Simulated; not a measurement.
# How long does r²SCAN take for Ti2MnRu?

The system is a crystal of composition Ti2MnRu. A relaxation of cell and atoms at the r²SCAN level (4 atoms, 14×14×14 k mesh) finished in 5.3 min, on 1 thread of an Arm Neoverse V1. Every run below took under ten minutes.

Starting cell: 4 atoms, space group Fm-3m, edges of 4.304 Å, angles of 60°, 14.09 Å³ per atom. Relaxations of cell and atoms, run with an electronic-structure code. Further output: populations. Settings: a 14×14×14 k mesh; spin-polarised.

| Method | Basis | Relaxed volume (Å³/atom) | Gap (eV) | Net moment (μB) | Wall time | Hardware |
| --- | --- | --- | --- | --- | --- | --- |
| PBE | PAW, 420 eV | 13.98 | none | 0.42 | 79 s | 1 thread, AMD EPYC 9R14 (Zen 4) |
| r²SCAN | PAW, 500 eV | 14.01 | none | 0.67 | 5.3 min | 1 thread, Arm Neoverse V1 |

No cost ratio is given, since the runs differ in hardware and settings.

The r²SCAN run was launched with `dft run input.yaml --threads 1 --pin off --max-ram 2560MiB --backend cpu --events-out ev --progress --plain --runs-dir out`.

Times are wall-clock times, each measured once on a host shared with other jobs, which makes it rough. The times of the program are those of a development build of December 2026. With spin, its times can include a search for a lower state. Some runs may not have reached the lowest state. The results hold for the settings shown, and need not be converged.
